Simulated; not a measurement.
The cost of calculations on CoHCl

CoHCl has 3 atoms, and is taken here as neutral and with spin multiplicity 4, which need not be its ground state. A run at the CCSDT(Q)/def2-SVP level (54 basis functions) needed 3.5 min, on 1 thread of an Arm Neoverse V1. Every run below took under five minutes.

Neighbour distances: Co–Cl 2.15 Å, Co–H 1.57 Å. Single points, computed with an electronic-structure code. Settings: def2-SVP (54 functions). Each run used 1 thread of an Arm Neoverse V1.

Method    Energy (hartree)  Correlation energy (hartree)  Dipole (D)  Wall time  Notes
LDA       −1839.15817       –                             –           16 s       unrestricted
PBE       −1842.80607       –                             –           32 s       unrestricted
r²SCAN    −1843.20694       –                             1.69        58 s       unrestricted; also forces
HF        −1841.20165       –                             –           6.0 s      unrestricted
B3LYP     −1843.30180       –                             –           19 s       unrestricted
PBE0      −1842.86732       –                             1.72        16 s       unrestricted; also forces
ωB97M-V   −1843.14596       –                             1.66        2.1 min    unrestricted; also forces
B2PLYP    −1842.78551       –                             –           35 s       14 frozen orbitals; unrestricted
RPA@PBE   −1841.65917       −0.54810                      –           37 s       14 frozen orbitals; unrestricted
CCSD(T)   −1841.52436       −0.32270                      –           35 s       14 frozen orbitals; unrestricted; also forces
CCSDT(Q)  −1841.52303       −0.32920                      –           3.5 min    14 frozen orbitals; restricted open-shell

No ratio to PBE is drawn for the higher levels, because of different settings or searches for a lower state.

The CCSDT(Q) run was launched with:
    dft run in.yaml --threads 1 --pin off --events-out ev --progress --plain --max-ram 2393MiB

Each time is the wall time of a single run on a host shared with other jobs, which makes it rough. The times of the program are those of a development build of December 2026. Unless noted, its times include a search for a lower state from other starts. The results hold for the settings shown, and need not be converged.
